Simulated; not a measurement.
The cost of calculations on C2H7FO2Si2

C2H7FO2Si2 (SMILES O[SiH]1CC[SiH](F)O1) has 14 atoms, and is taken here as neutral and with spin multiplicity 1. A run at the CCSD(T)/def2-SVP level (141 basis functions) took 23 s, on 4 threads of an Arm Neoverse V2. Every run below took under a minute.

Neighbour distances include: Si–F 1.63 Å, Si–O 1.66 to 1.69 Å, Si–C 1.89 to 1.90 Å, C–C 1.56 Å. Single points, run with an electronic-structure code. Hardware for each run: 4 threads of an Arm Neoverse V2.

Method   Basis                       Energy (hartree)  Correlation energy (hartree)  HOMO–LUMO gap (eV)  Dipole (D)  Wall time  Notes
PBE0     def2-SVPD (213 functions)   −908.91574        –                             8.51                2.28        5.4 s      also forces
MP2      def2-TZVPP (337 functions)  −908.54897        −1.29782                      –                   –           7.2 s      15 frozen orbitals
CCSD(T)  def2-SVP (141 functions)    −907.71480        −1.09499                      –                   –           23 s       15 frozen orbitals

No ratio to PBE0/def2-SVPD is drawn for MP2/def2-TZVPP or CCSD(T)/def2-SVP, since the runs differ in settings.

Another geometry was used too. Neighbour distances include: Si–F 1.61 Å, Si–O 1.62 to 1.65 Å, Si–C 1.90 to 1.91 Å, C–C 1.54 Å. Single point, computed with an electronic-structure code. Settings: def2-SVP (141 functions); no search from other starts. r²SCAN-D4 took 1.9 s on 4 threads of an Arm Neoverse V2. Result: energy −909.25707 hartree.

The CCSD(T)/def2-SVP run was launched with:
    dft run input.yaml --threads 4 --pin off --max-ram 7830MiB --events-out events.jsonl --progress --plain --runs-dir runs

Times are wall-clock times, each measured once on a host shared with other jobs, which makes it rough. The program was a development build of December 2026, and later builds may differ in speed. Unless noted, its times include a search for a lower state from other starts. Results belong to these settings; their convergence is not shown here.
